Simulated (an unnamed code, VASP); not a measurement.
# CdS: results and run times by method

The system is a slab of composition CdS. A run at the HSE06 level (2 atoms, 6×6×1 k mesh) needed 42 s in the unnamed code, on one NVIDIA H100 GPU and 2 threads of an AMD EPYC 7R13 (Zen 3).

Cell: 2 atoms, edges of 4.223, 4.223 and 24.600 Å, angles of 90°, 90° and 120°. Single points with forces and stress, computed with the unnamed code. Settings: no spin polarisation.

| Method | Basis | k mesh | Gap (eV) | Wall time | Hardware | Notes |
| --- | --- | --- | --- | --- | --- | --- |
| PBE | PAW, 420 eV | 12×12×1 | 1.68 | 7.5 s | 2 threads, AMD EPYC 7R13 (Zen 3) | also bands on a path |
| r²SCAN | PAW, 500 eV | 6×6×1 | 2.15 | 11 s | 4 threads, Arm Neoverse N1 | also fields on a grid |
| HSE06 | PAW, 420 eV | 6×6×1 | 2.73 | 42 s | 1 × NVIDIA H100 + 2 threads, AMD EPYC 7R13 (Zen 3) | also bands on a path and fields on a grid |
| PBE0 | PAW, 420 eV | 6×6×1 | 3.41 | 50 s | 1 × NVIDIA H100 + 2 threads, AMD EPYC 7R13 (Zen 3) | also bands on a path and fields on a grid |

No ratio to PBE is drawn for r²SCAN, HSE06 or PBE0, since the runs differ in hardware and settings.

Another structure of this composition, at the start: 2 atoms, edges of 4.249, 4.249 and 24.600 Å, angles of 90°, 90° and 120°. Relaxations of the atoms and part of the cell, run with the unnamed code. Settings: a 6×6×1 k mesh; no spin polarisation. Hardware for each run: one NVIDIA H100 GPU and 2 threads of an AMD EPYC 7R13 (Zen 3).

| Method | Basis | Gap (eV) | Wall time |
| --- | --- | --- | --- |
| LDA | PAW, 420 eV | 1.59 | 25 s |
| r²SCAN | PAW, 500 eV | 2.15 | 26 s |

No ratio is drawn from the two times, since the runs differ in settings.

Cell: 2 atoms, edges of 4.223, 4.223 and 24.600 Å, angles of 90°, 90° and 120°. Single points with forces and stress, run with VASP 6.6.1. Settings: a 6×6×1 k mesh; no spin polarisation.

| Method | Basis | Gap (eV) | Hardware |
| --- | --- | --- | --- |
| PBE | PAW (Cd, S), 400 eV | 1.68 | 1 MPI rank, AMD EPYC (Zen 5) |
| r²SCAN | PAW (Cd, S), 440 eV | 2.14 | 1 MPI rank, Intel Xeon |
| PBE0 | PAW (Cd, S), 400 eV | 3.42 | 1 MPI rank, AMD EPYC (Zen 3) |

The gap is 1.74 eV wider with PBE0 than with PBE.

The starting cell is the same as just above. Relaxation of the atoms and part of the cell, run with the unnamed code. Further output: fields on a grid. Settings: plane waves to 420 eV with PAW; a 6×6×1 k mesh; no spin polarisation. HSE06 took 84 s on one NVIDIA H100 GPU and 2 threads of an AMD EPYC 7R13 (Zen 3). Result: gap 2.72 eV.

Each step of the PBE0 (VASP) run was launched with `mpirun -np 1 vasp_std > vasp.out`.

Times are wall-clock times, each measured once on a host shared with other jobs, which makes it rough. Other jobs may have used the GPU too. The times of the unnamed code are those of a development build of December 2026. Gaps lie between the cell's highest filled and lowest empty level on the k mesh. Results belong to these settings; their convergence is not shown here.
